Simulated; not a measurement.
# The cost of calculations on CdAl15N16

The system is a supercell of composition CdAl15N16. A run at the HSE06 level (32 atoms, 1×1×1 shifted k mesh) took 24 s, on 8 threads of an Intel Xeon Gold 6455B (Sapphire Rapids), building on an earlier run. Every run below took under a minute.

Cell: 32 atoms, edges of 6.260, 6.260 and 10.035 Å, angles of 90°, 90° and 120°, 10.64 Å³ per atom. Single points with forces, computed with an electronic-structure code. Settings: a 1×1×1 shifted k mesh; spin-polarised; total moment held. Hardware for each run: 8 threads of an Intel Xeon Gold 6455B (Sapphire Rapids).

| Method | Basis | Gap (eV) | Largest force (eV/Å) | Net moment (μB) | Wall time | Notes |
| --- | --- | --- | --- | --- | --- | --- |
| LDA | PAW (an earlier set), 420 eV | 0.13 | 0.178 | 1.00 | 2.5 s |  |
| PBE | PAW (an earlier set), 550 eV | 0.20 | 0.020 | 1.00 | 3.0 s |  |
| r²SCAN | PAW (an earlier set), 500 eV | 0.45 | 0.143 | 1.00 | 4.6 s |  |
| HSE06 | PAW (an earlier set), 420 eV | 1.28 | 0.277 | 1.00 | 24 s | started from an earlier run; also populations, field gradients and analysis of states |

No ratio to PBE is drawn for r²SCAN or HSE06, since the runs differ in settings. The gap is 1.15 eV wider with HSE06 than with LDA. At one k point in this cell, the results of HSE06 may be off.

The HSE06 run was launched with `dft run input.yaml --threads 8 --pin off --max-ram 18841MiB --backend cpu --events-out ev --progress --plain --runs-dir out`.

Each time is the wall time of a single run on a shared host, where other jobs can slow it. The program was a development build of December 2026, and later builds may differ in speed. With spin, its times can include a search for a lower state. Gaps lie between the cell's highest filled and lowest empty level on the k mesh. The 1×1×1 mesh is coarse, and a denser one would cost more. The results hold for the settings shown, and need not be converged.
